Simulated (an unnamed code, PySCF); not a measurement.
# C2H2FNTe at 4 levels of theory: results, times and hardware

C2H2FNTe (SMILES FC1N=C1[TeH]) has 7 atoms, and is taken here as neutral and with spin multiplicity 1. A run at the CCSD(T)/def2-SVP level (92 basis functions) needed 82 s in PySCF, on 1 thread of an Intel Xeon at 2.5 GHz (Skylake/Cascade Lake).

Neighbour distances include: C–Te 2.06 Å, C–F 1.36 Å, C–N 1.27 to 1.46 Å, C–C 1.43 Å. Single points, run with PySCF 2.14.0. Settings: def2-SVP (92 functions); core potential. Hardware for each run: 1 thread of an Intel Xeon at 2.5 GHz (Skylake/Cascade Lake).

| Method | Energy (hartree) | Correlation energy (hartree) | HOMO–LUMO gap (eV) | Dipole (D) | Wall time | Notes |
| --- | --- | --- | --- | --- | --- | --- |
| HF | −497.49949 | – | 11.28 | 3.53 | 20 s | also forces |
| PBE0 | −499.52553 | – | 5.81 | 3.20 | 64 s | also forces |
| MP2 | −498.22194 | −0.72245 | – | – | 35 s | 8 frozen orbitals; also forces |
| CCSD(T) | −498.27299 | −0.77350 | – | – | 82 s | 8 frozen orbitals |

With matching settings and hardware, MP2 took about 0.54 times as long as PBE0. A ratio under one can come from fewer iterations or a quieter host. No ratio to PBE0 is drawn for CCSD(T), since the runs differ in settings. MP2 gives 93 % of the correlation energy of CCSD(T).

The geometry is the same as above. Single points with forces, run with the unnamed code. Settings: def2-SVP (92 functions); core potential. Each one ran with 1 thread of an Arm Neoverse V1.

| Method | Energy (hartree) | Correlation energy (hartree) | HOMO–LUMO gap (eV) | Dipole (D) | Notes |
| --- | --- | --- | --- | --- | --- |
| HF | −497.49949 | – | 11.28 | 3.53 |  |
| PBE0 | −499.52553 | – | 5.81 | 3.20 |  |
| MP2 | −498.22194 | −0.72245 | – | – | 8 frozen orbitals |
| CCSD(T) | −498.27299 | −0.77350 | – | – | 8 frozen orbitals |

MP2 gives 93 % of the correlation energy of CCSD(T).

The CCSD(T) (PySCF) run was launched with `OMP_NUM_THREADS=1 python input.py`.

Times are wall-clock times, each measured once on a host shared with other jobs, which makes it rough. Results belong to these settings; their convergence is not shown here.
